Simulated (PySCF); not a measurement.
CH6B2Cl: results and run times by method

CH6B2Cl has 10 atoms, and is taken here with a charge of −1 and with spin multiplicity 1. A run at the ωB97X-D3(BJ)/ma-def2-TZVP level (182 basis functions) took 3.9 s in PySCF, on 1 thread of an Arm Neoverse V2.

Neighbour distances include: B–Cl 1.90 Å, B–C 1.58 to 1.60 Å, B–B 1.89 Å, C–H 1.10 Å. Single points, computed with PySCF 2.14.0 (with in-house routines). Settings: density fitting. Each run used 1 thread of an Arm Neoverse V2.

Method        Basis                         Energy (hartree)  HOMO–LUMO gap (eV)  Wall time  Notes
HSE06         def2-SV(P) (72 functions)     −551.23134        8.03                2.8 s
ωB97X-D3(BJ)  ma-def2-TZVP (182 functions)  −551.91668        9.88                3.9 s      continuum solvent, methanol

No cost ratio is given, since the runs differ in settings.

Times are wall-clock times, each measured once on a host shared with other jobs, which makes it rough. Results belong to these settings; their convergence is not shown here.
